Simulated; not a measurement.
Timings for C4H8OS: r²SCAN, CCSD(T) and more

C4H8OS (SMILES CC(S)CC=O) has 14 atoms, and is taken here as neutral and with spin multiplicity 1. A run at the CCSD(T)/def2-SVP level (128 basis functions) needed 17 s, on 2 threads of an Intel Xeon Platinum 8488C (Sapphire Rapids). Every run below took under a minute.

Neighbour distances include: C–S 1.85 Å, C–O 1.21 Å, C–C 1.51 to 1.53 Å, S–H 1.35 Å. Single points, computed with an electronic-structure code. Each one ran with 2 threads of an Intel Xeon Platinum 8488C (Sapphire Rapids).

Method   Basis                       Energy (hartree)  Correlation energy (hartree)  Wall time  Notes
MP2      def2-TZVPP (309 functions)  −629.70223        −1.08825                      9.9 s      10 frozen orbitals
CCSD(T)  def2-SVP (128 functions)    −629.18127        −0.96697                      17 s       10 frozen orbitals

No cost ratio is given, since the runs differ in settings.

Another geometry was used too. Neighbour distances include: C–S 1.85 Å, C–O 1.20 Å, C–C 1.50 to 1.52 Å, S–H 1.33 Å. Single point, run with an electronic-structure code. Settings: def2-SVP (128 functions); no search from other starts. r²SCAN-D4 took 1.7 s on 2 threads of an Intel Xeon Platinum 8488C (Sapphire Rapids). Result: energy −630.18686 hartree, HOMO–LUMO gap 4.06 eV.

The CCSD(T)/def2-SVP run was launched with:
    dft run input.yaml --threads 2 --pin off --max-ram 5220MiB --events-out events.jsonl --progress --plain --runs-dir runs

Each time is the wall time of a single run on a shared host, where other jobs can slow it. The times of the program are those of a development build of December 2026. Unless noted, its times include a search for a lower state from other starts. The results hold for the settings shown, and need not be converged.
